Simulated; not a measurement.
# Timings for ZrH2OF4: HF and B3LYP

ZrH2OF4 has 8 atoms, and is taken here as neutral and with spin multiplicity 1. A geometry optimisation at the B3LYP-D4/def2-SVP level (111 basis functions) took 39 s, on 2 threads of an Arm Neoverse V1. Every run below took under a minute.

Neighbour distances at the start: Zr–F 1.90 to 1.91 Å, Zr–O 2.02 Å, F–H 0.93 Å, O–H 0.96 Å. No bond of normal length joins ZrHOF3 and HF, which come within 2.20 Å. Geometry optimisation, computed with an electronic-structure code. Settings: def2-SVP (111 functions); core potential. B3LYP-D4 took 39 s on 2 threads of an Arm Neoverse V1. Result: energy −522.84652 hartree, dipole 3.54 D.

Neighbour distances at the start: Zr–F 1.90 Å, Zr–O 2.02 Å, F–H 0.91 Å, O–H 0.94 Å. No bond of normal length joins ZrHOF3 and HF, which come within 2.21 Å. Geometry optimisation, computed with an electronic-structure code. Settings: def2-SVP (111 functions); core potential. HF took 21 s on 2 threads of an AMD EPYC 7R43 (Zen 3). Result: energy −520.26298 hartree, dipole 4.20 D.

The B3LYP-D4 run was launched with `dft run input.yaml --threads 2 --pin off --max-ram 3072MiB --backend cpu --events-out ev --progress --plain --runs-dir out`.

Each time is the wall time of a single run on a shared host, where other jobs can slow it. The program was a development build of December 2026, and later builds may differ in speed. Unless noted, its times include a search for a lower state from other starts. Results belong to these settings; their convergence is not shown here.
